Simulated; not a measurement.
# How long does r²SCAN take for GaSi2S2?

The system is a crystal of composition GaSi2S2. A run at the r²SCAN level (5 atoms, 12×12×12 k mesh) needed 57 s, on 1 thread of an AMD EPYC 7R43 (Zen 3). Every run below took under a minute.

Starting cell: 5 atoms, space group R-3m, edges of 9.043 Å, angles of 22.8°, 19.50 Å³ per atom. Relaxation of cell and atoms, computed with an electronic-structure code. Settings: plane waves to 420 eV with PAW; a 5×5×5 k mesh; no spin polarisation. PBE took 21 s on 1 thread of an AMD EPYC 7R43 (Zen 3). Result: relaxed volume 19.34 Å³/atom, no gap.

Another cell: 5 atoms, space group R-3m, edges of 10.627 Å, angles of 18.1°, 20.25 Å³ per atom. Single point with forces and stress, run with an electronic-structure code. Settings: plane waves to 500 eV with PAW; a 12×12×12 k mesh; no spin polarisation. r²SCAN took 57 s on 1 thread of an AMD EPYC 7R43 (Zen 3). Result: no gap, pressure −1.6 GPa, largest force 0.237 eV/Å.

The r²SCAN run was launched with `dft run input.yaml --threads 1 --pin off --max-ram 2560MiB --backend cpu --events-out ev --progress --plain --runs-dir out`.

Each time is the wall time of a single run on a shared host, where other jobs can slow it. The program was a development build of December 2026, and later builds may differ in speed. Results belong to these settings; their convergence is not shown here.
